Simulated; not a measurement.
# C3H8O2SSi: results and run times by method

C3H8O2SSi (SMILES CC(O)(C=O)S[SiH3]) has 15 atoms, and is taken here as neutral and with spin multiplicity 1. A geometry optimisation at the PBE0-D4/STO-3G level (51 basis functions) took 2.0 min, on 1 thread of an Arm Neoverse V1. Every run below took under five minutes.

Neighbour distances at the start include: Si–S 2.12 Å, C–S 1.82 Å, C–O 1.24 to 1.45 Å, C–C 1.56 to 1.59 Å. Geometry optimisations, run with an electronic-structure code. Settings: STO-3G (51 functions).

| Method | Energy (hartree) | Dipole (D) | Wall time | Hardware |
| --- | --- | --- | --- | --- |
| PBE | −945.33561 | 2.12 | 3.7 min | 1 thread, Arm Neoverse N1 |
| PBE0-D4 | −945.48921 | 1.41 | 2.0 min | 1 thread, Arm Neoverse V1 |

No cost ratio is given, since the runs differ in hardware.

The PBE0-D4 run was launched with `dft run input.yaml --threads 1 --pin off --max-ram 2048MiB --backend cpu --events-out ev --progress --plain --runs-dir out`.

Each time is the wall time of a single run on a host shared with other jobs, which makes it rough. The program was a development build of December 2026, and later builds may differ in speed. Unless noted, its times include a search for a lower state from other starts. Results belong to these settings; their convergence is not shown here.
